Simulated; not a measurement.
# Timings for C3H5FZn: LDA, CCSD(T) and more

C3H5FZn (SMILES FC1C[CH]1[ZnH]) has 10 atoms, and is taken here as neutral and with spin multiplicity 1. A run at the CCSD(T)/def2-TZVPP level (258 basis functions) needed 2.1 min, on 4 threads of an Intel Xeon at 2.6 GHz. Every run below took under five minutes.

Neighbour distances include: Zn–C 1.93 Å, C–F 1.37 Å, C–C 1.48 to 1.53 Å, Zn–H 1.54 Å. Single points, computed with an electronic-structure code. Hardware for each run: 4 threads of an Intel Xeon at 2.6 GHz.

| Method | Basis | Energy (hartree) | Correlation energy (hartree) | HOMO–LUMO gap (eV) | Dipole (D) | Wall time | Notes |
| --- | --- | --- | --- | --- | --- | --- | --- |
| LDA | def2-TZVPP (258 functions) | −1991.97176 | – | 4.76 | – | 1.4 s |  |
| BLYP-D4 | def2-TZVPP (258 functions) | −1996.62316 | – | 4.71 | – | 2.1 s |  |
| B97M-V | def2-TZVPP (258 functions) | −1996.20562 | – | 5.14 | – | 7.5 s |  |
| r²SCAN-D4 | def2-TZVPP (258 functions) | −1996.46655 | – | 5.39 | 1.31 | 4.0 s | also forces |
| HSE06-D4 | def2-TZVPP (258 functions) | −1996.09726 | – | 5.98 | – | 3.2 s |  |
| PBE0-D4 | def2-TZVPP (258 functions) | −1996.11057 | – | 6.73 | – | 2.8 s |  |
| ωB97X-V | def2-TZVPP (258 functions) | −1996.35816 | – | 10.74 | – | 7.0 s |  |
| B2PLYP | def2-TZVPP (258 functions) | −1996.14630 | – | – | – | 5.5 s | 13 frozen orbitals |
| MP2 | def2-QZVPP (478 functions) | −1995.17433 | −1.35523 | – | – | 19 s | 13 frozen orbitals |
| RPA@PBE | def2-TZVPP (258 functions) | −1995.52978 | −1.84013 | – | – | 4.7 s | 13 frozen orbitals |
| CCSD(T) | def2-TZVPP (258 functions) | −1995.05537 | −1.28694 | – | – | 2.1 min | 13 frozen orbitals |

At the same numerical settings on the same kind of machine, B2PLYP/def2-TZVPP took about 4.1 times as long as LDA/def2-TZVPP, RPA@PBE/def2-TZVPP about 3.5 times and CCSD(T)/def2-TZVPP about 91 times. No ratio to LDA/def2-TZVPP is drawn for r²SCAN-D4/def2-TZVPP or MP2/def2-QZVPP, since the runs differ in settings.

The CCSD(T)/def2-TZVPP run was launched with `dft run in.yaml --threads 4 --pin off --events-out ev --progress --plain --max-ram 10444MiB`.

Each time is the wall time of a single run on a host shared with other jobs, which makes it rough. The times of the program are those of a development build of December 2026. Unless noted, its times include a search for a lower state from other starts. The results hold for the settings shown, and need not be converged.
